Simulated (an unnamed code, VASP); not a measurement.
# AuAl2: PBEsol and r²SCAN

The system is a crystal of composition AuAl2. A relaxation of cell and atoms at the r²SCAN level (6 atoms, 6×6×6 k mesh) finished in 92 s in the unnamed code, on 1 thread of an Arm Neoverse V1.

Starting cell: 6 atoms, space group I4/mcm, edges of 5.470 Å, angles of 103.2°, 103.2° and 122.9°, 20.13 Å³ per atom. Relaxation of cell and atoms, computed with the unnamed code. Settings: plane waves to 500 eV with PAW; a 6×6×6 k mesh; no spin polarisation. r²SCAN took 92 s on 1 thread of an Arm Neoverse V1. Result: relaxed volume 17.28 Å³/atom, no gap.

Starting cell: 6 atoms, space group I4/mcm, edges of 5.142 Å, angles of 105.7°, 105.7° and 117.4°, 17.20 Å³ per atom. Relaxation of cell and atoms, computed with VASP 6.6.1. Settings: plane waves to 600 eV with PAW (Al, Au); a 10×10×10 k mesh; no spin polarisation; PBEsol with 1 MPI rank on an Intel Xeon 6975P-C (Granite Rapids). Result: relaxed volume 17.17 Å³/atom, no gap.

The r²SCAN run was launched with `dft run input.yaml --threads 1 --pin off --max-ram 2560MiB --backend cpu --events-out ev --progress --plain --runs-dir out`.

Times are wall-clock times, each measured once on a shared host, where other jobs can slow it. The unnamed code was a development build of December 2026, and later builds may differ in speed. Results belong to these settings; their convergence is not shown here.
